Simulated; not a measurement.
The cost of calculations on C3H11GaOSi

C3H11GaOSi (SMILES C[CH2][GaH][O][SiH2]C) has 17 atoms, and is taken here as neutral and with spin multiplicity 1. A run at the CCSD(T)/def2-SVP level (161 basis functions) needed 56 s, on 4 threads of an Arm Neoverse V1.

Neighbour distances include: Ga–O 1.79 Å, Ga–C 1.97 Å, Si–O 1.65 Å, Si–C 1.87 Å. Single points, computed with an electronic-structure code. Each run used 4 threads of an Arm Neoverse V1.

Method   Basis                       Energy (hartree)  Correlation energy (hartree)  Wall time  Notes
MP2      def2-TZVPP (368 functions)  −2408.35462       −1.12629                      12 s       18 frozen orbitals
CCSD(T)  def2-SVP (161 functions)    −2407.67237       −1.02368                      56 s       18 frozen orbitals

No ratio is drawn from the two times, since the runs differ in settings.

Another geometry was used too. Neighbour distances include: Ga–O 1.75 Å, Ga–C 2.06 Å, Si–O 1.63 Å, Si–C 1.90 Å. Single point, computed with an electronic-structure code. Settings: def2-SVP (161 functions); no search from other starts. r²SCAN-D4 took 2.6 s on 4 threads of an Arm Neoverse V1. Result: energy −2409.94434 hartree.

The CCSD(T)/def2-SVP run was launched with:
    dft run input.yaml --threads 4 --pin off --max-ram 7830MiB --events-out events.jsonl --progress --plain --runs-dir runs

Times are wall-clock times, each measured once on a shared host, where other jobs can slow it. The times of the program are those of a development build of December 2026. Unless noted, its times include a search for a lower state from other starts. Results belong to these settings; their convergence is not shown here.
